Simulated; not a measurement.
# C3H9ClZr: results and run times by method

C3H9ClZr has 14 atoms, and is taken here as neutral and with spin multiplicity 1. A run at the r²SCAN-D4/def2-SVP level (136 basis functions) needed 6.3 s, on 2 threads of an Arm Neoverse V2. Every run below took under ten seconds.

Neighbour distances: Zr–Cl 2.84 Å, Zr–C 2.11 to 2.26 Å, Cl–H 1.32 Å, C–H 1.10 to 1.11 Å. No bond of normal length joins C3H7ClZr, H and H, which come within 0.81 Å. Single points, run with an electronic-structure code. Each run used 2 threads of an Arm Neoverse V2.

| Method | Basis | Energy (hartree) | HOMO–LUMO gap (eV) | Wall time | Notes |
| --- | --- | --- | --- | --- | --- |
| r²SCAN-D4 | def2-SVP (136 functions) | −626.34457 | 0.19 | 6.3 s | no search from other starts; core potential |
| HF | STO-3G (60 functions) | −4074.89861 | – | 2.7 s |  |

No ratio is drawn from the two times, since the runs differ in settings.

The r²SCAN-D4/def2-SVP run was launched with `dft run input.yaml --threads 2 --pin off --max-ram 6090MiB --events-out events.jsonl --progress --plain --runs-dir runs`.

Times are wall-clock times, each measured once on a shared host, where other jobs can slow it. The program was a development build of December 2026, and later builds may differ in speed. Unless noted, its times include a search for a lower state from other starts. Results belong to these settings; their convergence is not shown here.
